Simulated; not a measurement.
# C2H9BO: results and run times by method

C2H9BO (SMILES C[BH2-][OH+]C) has 13 atoms, and is taken here as neutral and with spin multiplicity 1. A run at the CCSD(T)/def2-SVP level (101 basis functions) took 3.6 s, on 2 threads of an Intel Xeon 6975P-C (Granite Rapids).

Neighbour distances include: C–O 1.42 Å, B–O 1.67 Å, B–C 1.60 Å, O–H 0.97 Å. Single points, run with an electronic-structure code. Hardware for each run: 2 threads of an Intel Xeon 6975P-C (Granite Rapids).
- MP2 (def2-TZVPP, 250 functions; 4 frozen orbitals): 2.8 s; energy −181.30345 hartree, correlation energy −0.73409 hartree
- CCSD(T) (def2-SVP, 101 functions; 4 frozen orbitals): 3.6 s; energy −181.02688 hartree, correlation energy −0.66414 hartree

No ratio is drawn from the two times, since the runs differ in settings.

Another geometry was used too. Neighbour distances include: C–O 1.42 Å, B–O 1.68 Å, B–C 1.61 Å, O–H 0.97 Å. Single point, run with an electronic-structure code. Settings: def2-SVP (101 functions); no search from other starts. r²SCAN-D4 took 0.78 s on 2 threads of an Intel Xeon 6975P-C (Granite Rapids). Result: energy −181.42840 hartree, HOMO–LUMO gap 6.91 eV.

The CCSD(T)/def2-SVP run was launched with `dft run input.yaml --threads 2 --pin off --max-ram 5220MiB --events-out events.jsonl --progress --plain --runs-dir runs`.

Times are wall-clock times, each measured once on a host shared with other jobs, which makes it rough. The times of the program are those of a development build of December 2026. Unless noted, its times include a search for a lower state from other starts. The results hold for the settings shown, and need not be converged.
